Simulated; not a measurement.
What PBE and CCSD(T) cost for C5

C5 has 5 atoms, and is taken here as neutral and with spin multiplicity 1. A run at the CCSD(T)/def2-TZVPP level (155 basis functions) took 12 s, on 4 threads of an Arm Neoverse V2, building on an earlier run. Every run below took under a minute.

Neighbour distances: C–C 1.36 to 1.61 Å. Single points, computed with an electronic-structure code. Settings: no search from other starts; started from an earlier run. Hardware for each run: 4 threads of an Arm Neoverse V2.

Method     Basis                       Energy (hartree)  Correlation energy (hartree)  HOMO–LUMO gap (eV)  Dipole (D)  Wall time  Notes
PBE-D4     def2-TZVP (155 functions)   −189.94779        –                             2.30                2.01        0.95 s     also forces
r²SCAN-D4  def2-TZVP (155 functions)   −190.06392        –                             2.84                –           1.7 s
BHLYP-D4   def2-TZVP (155 functions)   −190.04243        –                             7.31                –           1.1 s
PBE0-D4    def2-TZVP (155 functions)   −189.94064        –                             4.86                –           1.0 s
B2PLYP     def2-TZVP (155 functions)   −190.00917        –                             –                   –           1.6 s      5 frozen orbitals
CCSD(T)    def2-TZVPP (155 functions)  −189.75095        −0.77575                      –                   –           12 s       5 frozen orbitals

No ratio to PBE-D4/def2-TZVP is drawn for the higher levels, since the runs differ in settings.

The CCSD(T)/def2-TZVPP run was launched with:
    dft run in.yaml --threads 4 --pin off --events-out ev --progress --plain --max-ram 3916MiB

Each time is the wall time of a single run on a host shared with other jobs, which makes it rough. The program was a development build of December 2026, and later builds may differ in speed. Results belong to these settings; their convergence is not shown here.
